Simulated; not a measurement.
# The cost of calculations on AlN

AlN has 2 atoms, and is taken here as neutral and with spin multiplicity 1. A run at the full CI/cc-pVDZ level (32 basis functions) needed 15 s, on one NVIDIA H100 GPU and 2 threads of an AMD EPYC 7R13 (Zen 3). Every run below took under five minutes.

Neighbour distances: Al–N 1.67 Å. The geometry need not be a minimum. Single points, run with an electronic-structure code.

| Method | Basis | Energy (hartree) | Correlation energy (hartree) | Wall time | Hardware | Notes |
| --- | --- | --- | --- | --- | --- | --- |
| PBE | 6-31G (22 functions) | −296.78366 | – | 3.1 s | 1 thread, AMD EPYC 7B13 (Zen 3) | unrestricted |
| revPBE | 6-31G (22 functions) | −296.91796 | – | 3.0 s | 1 thread, AMD EPYC 7B13 (Zen 3) | unrestricted |
| r²SCAN | 6-31G (22 functions) | −296.91958 | – | 8.5 s | 1 thread, AMD EPYC 7B13 (Zen 3) | unrestricted |
| HF | 6-31G (22 functions) | −296.18537 | – | 0.72 s | 1 thread, AMD EPYC 7B13 (Zen 3) | unrestricted |
| B3LYP | 6-31G (22 functions) | −296.99664 | – | 3.2 s | 1 thread, AMD EPYC 7B13 (Zen 3) | unrestricted |
| PBE0 | 6-31G (22 functions) | −296.79341 | – | 1.8 s | 1 thread, AMD EPYC 7B13 (Zen 3) | unrestricted |
| ωB97M-V | 6-31G (22 functions) | −296.93804 | – | 12 s | 1 thread, AMD EPYC 7B13 (Zen 3) | unrestricted |
| B2PLYP | 6-31G (22 functions) | −296.78215 | – | 7.0 s | 1 thread, AMD EPYC 7B13 (Zen 3) | 6 frozen orbitals; unrestricted |
| MP2 | 6-31G (22 functions) | −296.66341 | −0.11825 | 0.36 s | 1 thread, Arm Neoverse V1 | 6 frozen orbitals; scalar-relativistic |
| RPA@PBE | 6-31G (22 functions) | −296.38843 | −0.26059 | 4.7 s | 1 thread, AMD EPYC 7B13 (Zen 3) | 6 frozen orbitals; unrestricted |
| SC-NEVPT2(4,5) | def2-mTZVP (41 functions) | −296.94733 | – | 0.75 s | 1 thread, AMD EPYC 7B13 (Zen 3) | no search from other starts; density fitting; scalar-relativistic |
| CCSDTQ | 6-31G (22 functions) | −296.33401 | −0.14863 | 74 s | 1 thread, AMD EPYC 7B13 (Zen 3) | 6 frozen orbitals; unrestricted |
| CCSDTQ | 6-31G (22 functions) | −296.33401 | −0.14863 | 1.7 min | 1 × NVIDIA H100 + 1 thread, AMD EPYC 7R13 (Zen 3) | 6 frozen orbitals; unrestricted |

No ratio to PBE/6-31G is drawn for the higher levels, because of different hardware or settings or searches for a lower state. ⟨S²⟩ of the unrestricted determinant reaches 1.21, against 0.00 for a pure spin state. The T1 diagnostic reaches 0.089, so coupled cluster is less dependable here than usual.

Another geometry was used too. Neighbour distances: Al–N 2.29 Å. The geometry need not be a minimum. Single points, computed with an electronic-structure code. Settings: 6-31G (22 functions). Each run used 1 thread of an AMD EPYC 7B13 (Zen 3).

| Method | Energy (hartree) | Correlation energy (hartree) | Wall time | Notes |
| --- | --- | --- | --- | --- |
| PBE | −296.77365 | – | 3.0 s | unrestricted |
| CCSD(T) | −296.28066 | −0.13850 | 1.4 s | 6 frozen orbitals; also forces |
| full CI | −296.28947 | – | 11 s | 6 frozen orbitals |

No ratio to PBE is drawn for CCSD(T) or full CI, since the runs differ in settings. ⟨S²⟩ of the unrestricted determinant reaches 1.00, against 0.00 for a pure spin state.

Another geometry was used too. Neighbour distances: Al–N 1.79 Å. Single points, run with an electronic-structure code.

| Method | Basis | Energy (hartree) | Wall time | Hardware | Notes |
| --- | --- | --- | --- | --- | --- |
| PBE | cc-pVTZ (64 functions) | −296.86106 | 10 s | 1 thread, Arm Neoverse V2 | unrestricted |
| full CI | cc-pVDZ (32 functions) | −296.44065 | 15 s | 1 × NVIDIA H100 + 2 threads, AMD EPYC 7R13 (Zen 3) | 6 frozen orbitals |

No cost ratio is given, since the runs differ in hardware and settings. ⟨S²⟩ of the unrestricted determinant reaches 1.01, against 0.00 for a pure spin state.

The full CI/cc-pVDZ run was launched with `dft run in.yaml --threads 2 --pin off --events-out ev --progress --plain --max-ram 23808MiB --backend cuda --devices 0, --max-vram 18GiB`.

Times are wall-clock times, each measured once on a shared host, where other jobs can slow it. Other jobs may have used the GPU too. The program was a development build of December 2026, and later builds may differ in speed. Unless noted, its times include a search for a lower state from other starts. The results hold for the settings shown, and need not be converged.
